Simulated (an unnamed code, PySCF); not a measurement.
# The cost of calculations on C5H9PS

C5H9PS (SMILES CC1=CCC[PH]1=S) has 16 atoms, and is taken here as neutral and with spin multiplicity 1. A run at the CCSD(T)/def2-SVP level (151 basis functions) took 34 s in the unnamed code, on 4 threads of an Arm Neoverse V1.

Neighbour distances include: P–S 1.94 Å, C–P 1.82 to 1.84 Å, C–C 1.34 to 1.53 Å, P–H 1.43 Å. Single points, computed with the unnamed code. Hardware for each run: 4 threads of an Arm Neoverse V1.

| Method | Basis | Energy (hartree) | Correlation energy (hartree) | Wall time | Notes |
| --- | --- | --- | --- | --- | --- |
| MP2 | def2-TZVPP (365 functions) | −934.11770 | −1.15936 | 12 s | 15 frozen orbitals |
| CCSD(T) | def2-SVP (151 functions) | −933.51871 | −1.04055 | 34 s | 15 frozen orbitals |

No cost ratio is given, since the runs differ in settings.

Another geometry was used too. Neighbour distances include: P–S 1.93 Å, C–P 1.82 to 1.85 Å, C–C 1.33 to 1.53 Å, P–H 1.40 Å. TDDFT calculation with polarisability, run with PySCF 2.14.0 (with in-house routines). Settings: def2-SVPD (223 functions); density fitting; ωB97X-D (3 singlets and 5 triplets). Result: lowest singlet excitation 5.33 eV, HOMO–LUMO gap 9.51 eV.

Neighbour distances include: P–S 1.93 Å, C–P 1.82 to 1.85 Å, C–C 1.33 to 1.53 Å, P–H 1.40 Å. Single point, computed with the unnamed code. Settings: def2-SVP (151 functions); no search from other starts. r²SCAN-D4 took 2.5 s on 4 threads of an Arm Neoverse V1. Result: energy −934.95881 hartree.

The CCSD(T)/def2-SVP run was launched with `dft run input.yaml --threads 4 --pin off --max-ram 7830MiB --events-out events.jsonl --progress --plain --runs-dir runs`.

Times are wall-clock times, each measured once on a shared host, where other jobs can slow it. The times of the unnamed code are those of a development build of December 2026. Unless noted, its times include a search for a lower state from other starts. Results belong to these settings; their convergence is not shown here.
